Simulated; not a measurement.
# How long does CCSD(T) take for Si2H5OF?

Si2H5OF has 9 atoms, and is taken here with a charge of −1 and with spin multiplicity 2. A run at the CCSD(T)/def2-SVP level (89 basis functions) took 25 s, on 1 thread of an Arm Neoverse V1. Every run below took under a minute.

Neighbour distances include: Si–Si 2.48 Å, Si–F 1.68 Å, Si–O 1.72 Å, Si–H 1.52 to 1.58 Å. Single points, computed with an electronic-structure code. Settings: def2-SVP (89 functions); unrestricted. Each one ran with 1 thread of an Arm Neoverse V1.
- PBE: 3.9 s; energy −756.31871 hartree
- HF: 1.4 s; energy −754.79524 hartree
- B3LYP: 4.8 s; energy −756.84303 hartree
- ωB97M-V: 23 s; energy −756.69083 hartree
- MP2 (12 frozen orbitals): 1.6 s; energy −755.37500 hartree, correlation energy −0.57975 hartree
- CCSD(T) (12 frozen orbitals): 25 s; energy −755.43347 hartree, correlation energy −0.63822 hartree

No ratio to PBE is drawn for the higher levels, because of different settings or searches for a lower state. MP2 gives 91 % of the correlation energy of CCSD(T).

The CCSD(T) run was launched with `dft run run.yaml --threads 1 --pin off --max-ram 3480MiB --events-out events.jsonl --progress --plain --runs-dir runs`.

Times are wall-clock times, each measured once on a host shared with other jobs, which makes it rough. The program was a development build of December 2026, and later builds may differ in speed. Unless noted, its times include a search for a lower state from other starts. Results belong to these settings; their convergence is not shown here.
